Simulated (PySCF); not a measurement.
# C3H7BrSi: results and run times by method

C3H7BrSi (SMILES Br[SiH]1CCC1) has 12 atoms, and is taken here as neutral and with spin multiplicity 1. An NMR calculation at the B3LYP/pcSseg-1 level (151 basis functions) took 14 s in PySCF, on 1 thread of an Arm Neoverse V2.

Neighbour distances include: Si–Br 2.23 Å, Si–C 1.88 Å, C–C 1.55 to 1.56 Å, Si–H 1.49 Å. NMR calculations, run with PySCF 2.14.0 (with in-house routines). Settings: pcSseg-1 (151 functions); density fitting. Each one ran with 1 thread of an Arm Neoverse V2.
- LDA: 14 s; mean C shielding 156.8 ppm, mean H shielding 28.37 ppm, HOMO–LUMO gap 5.93 eV
- PBE: 17 s; mean C shielding 156.0 ppm, mean H shielding 28.80 ppm, HOMO–LUMO gap 6.06 eV
- B3LYP: 14 s; mean C shielding 155.9 ppm, mean H shielding 29.11 ppm, HOMO–LUMO gap 7.78 eV
- B97-2: 14 s; mean C shielding 161.4 ppm, mean H shielding 29.10 ppm, HOMO–LUMO gap 7.96 eV
- PBE0: 14 s; mean C shielding 162.4 ppm, mean H shielding 28.97 ppm, HOMO–LUMO gap 8.22 eV

On like hardware and at like settings, PBE0 took about 0.80 times as long as PBE. A ratio under one can come from fewer iterations or a quieter host.

Times are wall-clock times, each measured once on a host shared with other jobs, which makes it rough. Results belong to these settings; their convergence is not shown here.
